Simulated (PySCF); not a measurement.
# What B97-2 and PBE0 cost for C6H6BBrO2

C6H6BBrO2 (SMILES OB(O)c1ccc(Br)cc1) has 16 atoms, and is taken here as neutral and with spin multiplicity 1. An NMR calculation at the PBE0/pcSseg-1 level (224 basis functions) needed 2.7 min in PySCF, on 1 thread of an Intel Xeon at 2.5 GHz. Every run below took under five minutes.

Neighbour distances include: C–Br 1.89 Å, B–O 1.36 Å, C–C 1.39 to 1.40 Å, B–C 1.56 Å. NMR calculations, computed with PySCF 2.14.0 (with in-house routines). Settings: pcSseg-1 (224 functions); density fitting.

| Method | Mean C shielding (ppm) | Mean H shielding (ppm) | HOMO–LUMO gap (eV) | Wall time | Hardware | Notes |
| --- | --- | --- | --- | --- | --- | --- |
| B97-2 | 47.0 | 25.24 | 5.70 | 20 s | 1 thread, AMD EPYC 9R45 (Zen 5) |  |
| PBE0 | 44.3 | 24.41 | 6.06 | 2.7 min | 1 thread, Intel Xeon at 2.5 GHz | continuum solvent, water |

No ratio is drawn from the two times, since the runs differ in hardware and settings.

Each time is the wall time of a single run on a shared host, where other jobs can slow it. Results belong to these settings; their convergence is not shown here.
